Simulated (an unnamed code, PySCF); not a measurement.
C4H6O2: results and run times by method

C4H6O2 (SMILES C=C(C)C(=O)O) has 12 atoms, and is taken here as neutral and with spin multiplicity 1. A run at the CCSD(T)/def2-TZVPP level (270 basis functions) needed 64 s in the unnamed code, on 4 threads of an Intel Xeon 6975P-C (Granite Rapids).

Neighbour distances: C–O 1.20 to 1.35 Å, C–C 1.33 to 1.49 Å, O–H 0.97 Å, C–H 1.08 to 1.09 Å. Single points, run with the unnamed code. Each one ran with 4 threads of an Intel Xeon 6975P-C (Granite Rapids).

Method        Basis                         Energy (hartree)  Correlation energy (hartree)  HOMO–LUMO gap (eV)  Dipole (D)  Wall time  Notes
BLYP-D4       def2-TZVPP (270 functions)    −306.53990        –                             4.21                –           1.5 s
revPBE-D4     def2-TZVPP (270 functions)    −306.55015        –                             4.18                –           1.4 s
B97M-V        def2-TZVPP (270 functions)    −306.57312        –                             4.87                –           4.0 s
r²SCAN-D4     def2-TZVPP (270 functions)    −306.44805        –                             4.64                1.88        2.4 s      also forces
HF            ANO-RCC-VTZP (264 functions)  −304.99215        –                             –                   –           45 s
CAM-B3LYP-D4  def2-TZVPP (270 functions)    −306.48441        –                             9.04                –           2.1 s
HSE06-D4      def2-TZVPP (270 functions)    −306.25292        –                             5.78                –           2.2 s
PBE0-D4       def2-TZVPP (270 functions)    −306.26915        –                             6.57                –           1.9 s
PBE-QIDH      def2-TZVPP (270 functions)    −306.21451        –                             –                   –           4.1 s      6 frozen orbitals
MP2           def2-QZVPP (522 functions)    −306.02746        −1.19328                      –                   –           19 s       6 frozen orbitals
RPA@PBE       def2-TZVPP (270 functions)    −306.51351        −1.75971                      –                   –           3.6 s      6 frozen orbitals
CCSD(T)       def2-TZVPP (270 functions)    −306.01243        −1.19176                      –                   –           64 s       6 frozen orbitals

With matching settings and hardware, PBE-QIDH/def2-TZVPP took about 2.7 times as long as BLYP-D4/def2-TZVPP, RPA@PBE/def2-TZVPP about 2.4 times and CCSD(T)/def2-TZVPP about 43 times. No ratio to BLYP-D4/def2-TZVPP is drawn for r²SCAN-D4/def2-TZVPP or MP2/def2-QZVPP, since the runs differ in settings.

Another geometry was used too. Neighbour distances: C–O 1.21 to 1.34 Å, C–C 1.33 to 1.49 Å, O–H 0.97 Å, C–H 1.08 to 1.09 Å. Single points, run with PySCF 2.14.0. Settings: def2-SVP (114 functions). Each one ran with 1 thread of an Intel Xeon at 2.7 GHz.

Method   Energy (hartree)  Correlation energy (hartree)  HOMO–LUMO gap (eV)  Dipole (D)  Notes
PBE      −305.89633        –                             4.10                1.72
r²SCAN   −306.08706        –                             4.59                1.80
B3LYP    −306.25837        –                             6.21                1.73
B2PLYP   −305.95137        –                             –                   –           6 frozen orbitals
CCSD(T)  −305.43557        −0.97031                      –                   –           6 frozen orbitals

The CCSD(T)/def2-TZVPP run was launched with:
    dft run in.yaml --threads 4 --pin off --events-out ev --progress --plain --max-ram 10444MiB

Times are wall-clock times, each measured once on a host shared with other jobs, which makes it rough. The unnamed code was a development build of December 2026, and later builds may differ in speed. Unless noted, its times include a search for a lower state from other starts. Results belong to these settings; their convergence is not shown here.
